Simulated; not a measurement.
# What HF and r²SCAN cost for GeSi2H5F2

GeSi2H5F2 (SMILES F[SiH](F)[GeH2][SiH2+]) has 10 atoms, and is taken here with a charge of +1 and with spin multiplicity 1. A run at the r²SCAN-D4/def2-SVP level (121 basis functions) finished in 2.5 s, on 2 threads of an Arm Neoverse V2. Every run below took under ten seconds.

Neighbour distances: Ge–Si 2.37 to 2.39 Å, Si–F 1.59 Å, Ge–H 1.51 Å, Si–H 1.44 to 1.47 Å. Single points, computed with an electronic-structure code. Each one ran with 2 threads of an Arm Neoverse V2.

| Method | Basis | Energy (hartree) | HOMO–LUMO gap (eV) | Wall time | Notes |
| --- | --- | --- | --- | --- | --- |
| r²SCAN-D4 | def2-SVP (121 functions) | −2857.72382 | 2.77 | 2.5 s | no search from other starts |
| HF | STO-3G (51 functions) | −2821.81865 | – | 0.30 s |  |

No cost ratio is given, since the runs differ in settings.

The r²SCAN-D4/def2-SVP run was launched with `dft run input.yaml --threads 2 --pin off --max-ram 4350MiB --events-out events.jsonl --progress --plain --runs-dir runs`.

Each time is the wall time of a single run on a host shared with other jobs, which makes it rough. The times of the program are those of a development build of December 2026. Unless noted, its times include a search for a lower state from other starts. Results belong to these settings; their convergence is not shown here.
